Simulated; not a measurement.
# KHgI3: results and run times by method

The system is a crystal of composition KHgI3. A run at the r²SCAN level (10 atoms, 4×4×4 k mesh) finished in 1.8 min, on 1 thread of an Intel Xeon Gold 6455B (Sapphire Rapids). Every run below took under five minutes.

Cell: 10 atoms, space group Cmc2_1, edges of 9.360, 9.360 and 7.502 Å, angles of 90°, 90° and 123.7°, 54.70 Å³ per atom. Single points, computed with an electronic-structure code. Settings: a 4×4×4 k mesh; no spin polarisation. Hardware for each run: 1 thread of an Intel Xeon Gold 6455B (Sapphire Rapids).
- PBE (plane waves to 420 eV with PAW; started from an earlier run; also analysis of states): 2.9 min; gap 1.89 eV
- r²SCAN (plane waves to 500 eV with PAW; also forces and stress): 1.8 min; gap 2.23 eV, pressure −0.4 GPa, largest force 0.125 eV/Å

No ratio is drawn from the two times, since the runs differ in settings.

The r²SCAN run was launched with `dft run input.yaml --threads 1 --pin off --max-ram 2560MiB --backend cpu --events-out ev --progress --plain --runs-dir out`.

Each time is the wall time of a single run on a shared host, where other jobs can slow it. The times of the program are those of a development build of December 2026. Gaps are read on the k mesh, which can miss the band edges. The results hold for the settings shown, and need not be converged.
